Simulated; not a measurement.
# How long does CCSD(T) take for C4H11As?

C4H11As has 16 atoms, and is taken here with a charge of −1 and with spin multiplicity 2. A run at the CCSD(T)/def2-SVP level (143 basis functions) needed 83 s, on 8 threads of an Arm Neoverse V1.

Neighbour distances: C–As 2.10 Å, C–C 1.53 Å, As–H 1.69 Å, C–H 1.10 to 1.11 Å. Single points, computed with an electronic-structure code. Settings: def2-SVP (143 functions); unrestricted. Each one ran with 8 threads of an Arm Neoverse V1.

| Method | Energy (hartree) | Correlation energy (hartree) | Wall time | Notes |
| --- | --- | --- | --- | --- |
| PBE | −2393.89517 | – | 2.1 s |  |
| SVWN5 | −2389.67110 | – | 1.1 s |  |
| r²SCAN | −2394.35820 | – | 4.2 s |  |
| HF | −2391.57832 | – | 1.7 s |  |
| B3LYP | −2394.50949 | – | 2.6 s |  |
| PBE0-D4 | −2394.00930 | – | 2.5 s |  |
| ωB97M-V | −2394.22049 | – | 9.9 s |  |
| B2PLYP | −2393.86933 | – | 3.6 s | 13 frozen orbitals |
| MP2 | −2392.42494 | −0.84662 | 1.6 s | 13 frozen orbitals |
| RPA@PBE | −2392.92195 | −1.39576 | 4.5 s | 13 frozen orbitals |
| CCSD(T) | −2392.51867 | −0.94035 | 83 s | 13 frozen orbitals |

No ratio to PBE is drawn for the higher levels, because of different settings or searches for a lower state. MP2 gives 90 % of the correlation energy of CCSD(T).

The CCSD(T) run was launched with `dft run in.yaml --threads 8 --pin off --max-ram 17400MiB --events-out events.jsonl --progress --plain --runs-dir runs`.

Each time is the wall time of a single run on a shared host, where other jobs can slow it. The times of the program are those of a development build of December 2026. Unless noted, its times include a search for a lower state from other starts. Results belong to these settings; their convergence is not shown here.
